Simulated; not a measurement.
# Si47C47S at 3 levels of theory: results, times and hardware

The system is a supercell of composition Si47C47S with a charge of −2 per cell. A run at the HSE06 level (95 atoms, 1×1×1 shifted k mesh) finished in 2.9 min, on 8 threads of an Arm Neoverse V1, building on an earlier run. Every run below took under five minutes.

Cell: 95 atoms, edges of 10.718, 10.718 and 10.129 Å, angles of 90°, 90° and 120°, 10.61 Å³ per atom. Single points with forces, run with an electronic-structure code. Settings: a 1×1×1 shifted k mesh; no spin polarisation. Each run used 8 threads of an Arm Neoverse V1.
- PBE (plane waves to 420 eV with PAW (an earlier set); started from an earlier run): 9.4 s; gap 1.57 eV, largest force 0.006 eV/Å
- r²SCAN (plane waves to 500 eV with PAW (an earlier set)): 19 s; gap 1.88 eV, largest force 0.432 eV/Å
- HSE06 (plane waves to 420 eV with PAW (an earlier set); started from an earlier run; also populations and analysis of states): 2.9 min; gap 2.41 eV, largest force 0.446 eV/Å

No ratio to PBE is drawn for r²SCAN or HSE06, since the runs differ in settings. The gap is 0.84 eV wider with HSE06 than with PBE.

The HSE06 run was launched with `dft run input.yaml --threads 8 --pin off --max-ram 19783MiB --backend cpu --events-out ev --progress --plain --runs-dir out`.

Each time is the wall time of a single run on a shared host, where other jobs can slow it. The program was a development build of December 2026, and later builds may differ in speed. Gaps lie between the cell's highest filled and lowest empty level on the k mesh. The results hold for the settings shown, and need not be converged.
